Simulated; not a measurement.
# TiGa3: results and run times by method

The system is a crystal of composition TiGa3. A relaxation of cell and atoms at the r²SCAN level (4 atoms, 18×18×18 k mesh) finished in 1.8 min, on 4 threads of an Intel Xeon Platinum 8488C (Sapphire Rapids). Every run below took under five minutes.

Starting cell: 4 atoms, space group I4/mmm, edges of 5.123 Å, angles of 136.6°, 136.6° and 63.1°, 15.67 Å³ per atom. Relaxations of cell and atoms, run with an electronic-structure code. Settings: an 18×18×18 k mesh; no spin polarisation.
- PBE (plane waves to 420 eV with PAW): 2.1 min on 1 thread of an Intel Xeon 6975P-C (Granite Rapids); relaxed volume 15.93 Å³/atom, no gap
- r²SCAN (plane waves to 500 eV with PAW): 1.8 min on 4 threads of an Intel Xeon Platinum 8488C (Sapphire Rapids); relaxed volume 15.44 Å³/atom, no gap

No ratio is drawn from the two times, since the runs differ in hardware and settings.

The r²SCAN run was launched with `dft run input.yaml --threads 4 --pin off --max-ram 8192MiB --backend cpu --events-out ev --progress --plain --runs-dir out`.

Times are wall-clock times, each measured once on a host shared with other jobs, which makes it rough. The program was a development build of December 2026, and later builds may differ in speed. The results hold for the settings shown, and need not be converged.
